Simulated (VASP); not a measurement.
# Timings for Cs: PBEsol and r²SCAN

The system is a crystal of composition Cs. A relaxation of cell and atoms at the r²SCAN level (1 atom, 10×10×10 k mesh) took 1.9 h in VASP, with 1 MPI rank on an AMD EPYC (Zen 5).

Starting cell: 1 atom, space group C2/m, edges of 5.285, 5.285 and 5.110 Å, angles of 106.7°, 106.7° and 110.3°, 115.62 Å³ per atom. Relaxations of cell and atoms, computed with VASP 6.6.1. Settings: a 10×10×10 k mesh; no spin polarisation.
- PBEsol (plane waves to 500 eV with PAW (Cs_sv)): 17 min with 1 MPI rank on an Intel Xeon; relaxed volume 108.63 Å³/atom, no gap
- r²SCAN (plane waves to 550 eV with PAW (Cs_sv)): 1.9 h with 1 MPI rank on an AMD EPYC (Zen 5); relaxed volume 123.44 Å³/atom, no gap

No cost ratio is given, since the runs differ in hardware and settings. The time of r²SCAN includes a first relaxation with PBE, which took 14 min.

Each step of the r²SCAN run was launched with `mpirun -np 1 vasp_std > vasp.out`.

Each time is the wall time of a single run on a shared host, where other jobs can slow it. The results hold for the settings shown, and need not be converged.
